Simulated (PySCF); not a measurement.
C10H11NOS: results and run times by method

C10H11NOS (SMILES OCC1CSC(c2ccccc2)=N1) has 24 atoms, and is taken here as neutral and with spin multiplicity 1. An NMR calculation at the B3LYP/pcSseg-1 level (283 basis functions) finished in 2.0 min in PySCF, on 1 thread of an Intel Xeon Platinum 8259CL (Cascade Lake).

Neighbour distances include: C–S 1.78 to 1.82 Å, C–O 1.40 Å, C–N 1.26 to 1.43 Å, C–C 1.38 to 1.55 Å. NMR calculations, computed with PySCF 2.14.0 (with in-house routines). Settings: pcSseg-1 (283 functions); density fitting. Each run used 1 thread of an Intel Xeon Platinum 8259CL (Cascade Lake).

Method  Mean C shielding (ppm)  Mean H shielding (ppm)  HOMO–LUMO gap (eV)  Wall time
PBE     65.2                    26.10                   3.14                3.3 min
B3LYP   62.8                    26.34                   4.77                2.0 min
PBE0    68.9                    26.16                   5.14                2.0 min

On like hardware and at like settings, PBE0 took about 0.61 times as long as PBE. A ratio under one can come from fewer iterations or a quieter host.

Times are wall-clock times, each measured once on a shared host, where other jobs can slow it. The results hold for the settings shown, and need not be converged.
